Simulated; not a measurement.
# What HF and r²SCAN cost for BSiH5O

BSiH5O (SMILES B[SiH][OH2+]) has 8 atoms, and is taken here with a charge of +1 and with spin multiplicity 2. A run at the r²SCAN-D4/def2-SVP level (71 basis functions) took 1.3 s, on 1 thread of an Intel Xeon 6975P-C (Granite Rapids).

Neighbour distances include: Si–O 1.99 Å, B–Si 1.87 Å, Si–H 1.46 Å, O–H 0.97 Å. Single points, computed with an electronic-structure code. Settings: unrestricted. Hardware for each run: 1 thread of an Intel Xeon 6975P-C (Granite Rapids).

| Method | Basis | Energy (hartree) | Wall time | Notes |
| --- | --- | --- | --- | --- |
| r²SCAN-D4 | def2-SVP (71 functions) | −391.96768 | 1.3 s | no search from other starts |
| HF | STO-3G (24 functions) | −386.48015 | 0.10 s |  |

No cost ratio is given, since the runs differ in settings.

The r²SCAN-D4/def2-SVP run was launched with `dft run input.yaml --threads 1 --pin off --max-ram 2610MiB --events-out events.jsonl --progress --plain --runs-dir runs`.

Times are wall-clock times, each measured once on a shared host, where other jobs can slow it. The times of the program are those of a development build of December 2026. Unless noted, its times include a search for a lower state from other starts. The results hold for the settings shown, and need not be converged.
